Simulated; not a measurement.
How long does CCSD(T) take for MnCl4?

MnCl4 has 5 atoms, and is taken here as neutral and with spin multiplicity 4, which need not be its ground state. A run at the CCSD(T)/def2-SVPD level (142 basis functions) took 2.4 min, on 4 threads of an Arm Neoverse V1, building on an earlier run. Every run below took under five minutes.

Neighbour distances: Mn–Cl 2.25 Å. Single points, computed with an electronic-structure code. Settings: unrestricted; no search from other starts. Each one ran with 4 threads of an Arm Neoverse V1.

Method     Basis                       Energy (hartree)  Correlation energy (hartree)  Wall time  Notes
PBE-D4     def2-TZVPD (232 functions)  −2991.03819       –                             16 s       started from an earlier run
r²SCAN-D4  def2-TZVPD (232 functions)  −2991.86571       –                             46 s       started from an earlier run
PBE0-D4    def2-TZVPD (232 functions)  −2991.15007       –                             38 s
CCSD(T)    def2-SVPD (142 functions)   −2988.09056       −0.89937                      2.4 min    25 frozen orbitals; started from an earlier run

No ratio to PBE-D4/def2-TZVPD is drawn for r²SCAN-D4/def2-TZVPD, PBE0-D4/def2-TZVPD or CCSD(T)/def2-SVPD, because of different settings or a start from an earlier run. ⟨S²⟩ of the unrestricted determinant reaches 5.73, against 3.75 for a pure spin state. The T1 diagnostic reaches 0.049, so coupled cluster is less dependable here than usual.

The CCSD(T)/def2-SVPD run was launched with:
    dft run in.yaml --threads 4 --pin off --events-out ev --progress --plain --max-ram 8704MiB

Times are wall-clock times, each measured once on a shared host, where other jobs can slow it. The times of the program are those of a development build of December 2026. Results belong to these settings; their convergence is not shown here.
